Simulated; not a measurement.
# How long does r²SCAN take for Cu16O?

The system is a slab of composition Cu16O. A run at the r²SCAN level (17 atoms, 6×6×1 k mesh) took 2.3 min, on 4 threads of an Intel Xeon Platinum 8259CL (Cascade Lake).

Cell: 17 atoms, edges of 5.105, 5.105 and 22.753 Å, angles of 90°, 90° and 60°. Single points with forces, computed with an electronic-structure code. Settings: a 6×6×1 k mesh; no spin polarisation.

| Method | Basis | Gap (eV) | Largest force (eV/Å) | Wall time | Hardware |
| --- | --- | --- | --- | --- | --- |
| PBE | PAW, 420 eV | 0.01 | 0.307 | 4.2 s | 1 × NVIDIA H100 + 2 threads, AMD EPYC 7R13 (Zen 3) |
| RPBE | PAW, 420 eV | 0.01 | 0.466 | 7.2 s | 1 × NVIDIA H100 + 2 threads, AMD EPYC 7R13 (Zen 3) |
| r²SCAN | PAW, 500 eV | none | 0.503 | 2.3 min | 4 threads, Intel Xeon Platinum 8259CL (Cascade Lake) |
| r²SCAN | PAW, 500 eV | none | 0.503 | 5.7 s | 1 × NVIDIA H100 + 2 threads, AMD EPYC 7R13 (Zen 3) |

No ratio to PBE is drawn for r²SCAN (CPU) or r²SCAN (GPU), since the runs differ in hardware or settings.

The r²SCAN (CPU) run was launched with `dft run input.yaml --threads 4 --pin off --max-ram 8192MiB --backend cpu --events-out ev --progress --plain --runs-dir out`.

Each time is the wall time of a single run on a host shared with other jobs, which makes it rough. Other jobs may have used the GPU too. The times of the program are those of a development build of December 2026. Gaps lie between the cell's highest filled and lowest empty level on the k mesh. Results belong to these settings; their convergence is not shown here.
